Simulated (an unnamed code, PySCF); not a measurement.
[The picture that belongs here is missing.]

*CH$_{6}$AlF. (a) molecular electrostatic potential; (b) electron localisation function on the plane of atoms H5, Al1 and C6. Grey discs cover the atomic cores in the ELF map.*

A transition-state structure; geometry: PBE0-D4/def2-TZVP.

Theory: PBE0/def2-SVP (PySCF 2.14).

```xyz
9

Al   -0.4796   -0.9950    0.1644
F    -1.6598    0.3314   -0.6708
H    -0.2065   -2.1258   -0.9083
H    -1.0584   -1.2996    1.6053
H    -0.7380    0.7705   -0.5023
C     0.7889    0.6230    0.0620
H     0.6072    1.6395   -0.3269
H     1.1028    0.7893    1.0962
H     1.6433    0.2666   -0.5197
```

What does the map show?

Answer. Atoms in the plane: Al, F, H and C. Al–F (1.96 Å): the ELF peaks at about 0.85 in the valence shell of F, 0.5 Å from its nucleus, and is about 0.25 at the midpoint. C–Al (2.06 Å): the ELF peaks at about 0.95 between the atoms: a polar covalent bond. F–H (1.03 Å): the ELF climbs to about 0.95 towards the hydrogen, as it does in any bond to H. C–H (1.10 Å): the ELF climbs to about 1 towards the hydrogen; a covalent bond by its length. The ELF also peaks beside F2, away from the bonds: lone pairs. Outside the dense part of the molecule the potential is most negative (−0.5 V) near F2.

The r2SCAN0-D4/def2-TZVPP run behind this (9 atoms in its input) took 3.5 s on 2 threads (processor not recorded). The program was a development build of the unnamed code.
